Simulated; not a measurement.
# What r²SCAN and HSE06 cost for Al16Si16C16N16

The system is an interface cell of composition Al16Si16C16N16. A run at the HSE06 level (64 atoms, 3×4×1 k mesh) took 58 s, on one NVIDIA H100 GPU and 4 threads of an AMD EPYC 7R13 (Zen 3). Every run below took under a minute.

Cell: 64 atoms, edges of 5.048, 3.076 and 42.902 Å, angles of 90°. Single points with forces, populations and analysis of states, computed with an electronic-structure code. Settings: a 3×4×1 k mesh; no spin polarisation. Each run used one NVIDIA H100 GPU and 4 threads of an AMD EPYC 7R13 (Zen 3).

| Method | Basis | Gap (eV) | Largest force (eV/Å) | Wall time |
| --- | --- | --- | --- | --- |
| r²SCAN | PAW, 500 eV | 2.99 | 0.050 | 5.5 s |
| HSE06 | PAW, 420 eV | 3.53 | 0.055 | 58 s |

No ratio is drawn from the two times, since the runs differ in settings.

The HSE06 run was launched with `dft run in.yaml --threads 4 --pin off --max-ram 42750MiB --runs-dir r --events-out ev --progress --plain --backend cuda --devices 0, --max-vram 37GiB`.

Times are wall-clock times, each measured once on a host shared with other jobs, which makes it rough. Other jobs may have used the GPU too. The times of the program are those of a development build of December 2026. Gaps lie between the cell's highest filled and lowest empty level on the k mesh. The results hold for the settings shown, and need not be converged.
